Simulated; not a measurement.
# What PBE and HSE06 cost for KCaCl3

The system is a crystal of composition KCaCl3. A run at the HSE06 level (5 atoms, 4×4×4 k mesh) took 1.7 min, on 4 threads of an Arm Neoverse V2. Every run below took under five minutes.

Cell: 5 atoms, space group Cm, edges of 5.367, 5.367 and 5.399 Å, angles of 90.4°, 90.4° and 89.9°, 31.10 Å³ per atom. Single points with forces and stress, computed with an electronic-structure code. Settings: no spin polarisation.

| Method | Basis | k mesh | Gap (eV) | Pressure (GPa) | Largest force (eV/Å) | Wall time | Hardware | Notes |
| --- | --- | --- | --- | --- | --- | --- | --- | --- |
| PBE | PAW, 420 eV | 6×6×6 | 4.87 | 0.7 | 0.015 | 12 s | 4 threads, Arm Neoverse V2 | also bands on a path and fields on a grid |
| r²SCAN | PAW, 500 eV | 4×4×4 | 5.56 | 0.0 | 0.002 | 13 s | 2 threads, Arm Neoverse V1 |  |
| HF | PAW, 420 eV | 4×4×4 | 12.84 | 2.8 | 0.109 | 2.1 min | 4 threads, Arm Neoverse V2 | also bands on a path and fields on a grid |
| HSE06 | PAW, 420 eV | 4×4×4 | 6.14 | 0.4 | 0.007 | 1.7 min | 4 threads, Arm Neoverse V2 | also bands on a path |
| PBE0 | PAW, 420 eV | 4×4×4 | 6.88 | 0.4 | 0.005 | 92 s | 4 threads, Arm Neoverse V2 | also bands on a path |

No ratio to PBE is drawn for r²SCAN, HSE06 or PBE0, since the runs differ in hardware or settings.

Starting cell: 5 atoms, space group Cm, edges of 5.419, 5.419 and 5.449 Å, angles of 90.5°, 90.5° and 90°, 32.00 Å³ per atom. Relaxations of cell and atoms, run with an electronic-structure code. Settings: a 4×4×4 k mesh; no spin polarisation. Each one ran with 4 threads of an Arm Neoverse V2.

| Method | Basis | Relaxed volume (Å³/atom) | Gap (eV) | Wall time | Notes |
| --- | --- | --- | --- | --- | --- |
| PBEsol | PAW, 420 eV | 30.40 | 4.83 | 13 s |  |
| r²SCAN | PAW, 500 eV | 31.10 | 5.56 | 26 s | also fields on a grid |

No cost ratio is given, since the runs differ in settings.

The HSE06 run was launched with `dft run input.yaml --threads 4 --pin off --max-ram 5529MiB --backend cpu --events-out ev --progress --plain --runs-dir out`.

Each time is the wall time of a single run on a host shared with other jobs, which makes it rough. The times of the program are those of a development build of December 2026. Gaps are read on the k mesh, which can miss the band edges. Results belong to these settings; their convergence is not shown here.
